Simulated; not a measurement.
Timings for C5H7NO: r²SCAN, CCSD(T) and more

C5H7NO (SMILES CCc1cnco1) has 14 atoms, and is taken here as neutral and with spin multiplicity 1. A run at the CCSD(T)/def2-SVP level (133 basis functions) took 19 s, on 4 threads of an Arm Neoverse V1. Every run below took under a minute.

Neighbour distances: C–O 1.36 to 1.37 Å, C–N 1.29 to 1.38 Å, C–C 1.37 to 1.53 Å, C–H 1.09 to 1.11 Å. Single points, computed with an electronic-structure code. Hardware for each run: 4 threads of an Arm Neoverse V1.

Method   Basis                       Energy (hartree)  Correlation energy (hartree)  Wall time  Notes
MP2      def2-TZVPP (315 functions)  −324.08125        −1.24913                      7.5 s      7 frozen orbitals
CCSD(T)  def2-SVP (133 functions)    −323.57059        −1.10445                      19 s       7 frozen orbitals

No ratio is drawn from the two times, since the runs differ in settings.

Another geometry was used too. Neighbour distances: C–O 1.34 to 1.36 Å, C–N 1.29 to 1.37 Å, C–C 1.36 to 1.53 Å, C–H 1.07 to 1.09 Å. Single point, computed with an electronic-structure code. Settings: def2-SVP (133 functions); no search from other starts. r²SCAN-D4 took 1.6 s on 4 threads of an Arm Neoverse V1. Result: energy −324.28323 hartree.

The CCSD(T)/def2-SVP run was launched with:
    dft run input.yaml --threads 4 --pin off --max-ram 7830MiB --events-out events.jsonl --progress --plain --runs-dir runs

Each time is the wall time of a single run on a host shared with other jobs, which makes it rough. The program was a development build of December 2026, and later builds may differ in speed. Unless noted, its times include a search for a lower state from other starts. The results hold for the settings shown, and need not be converged.
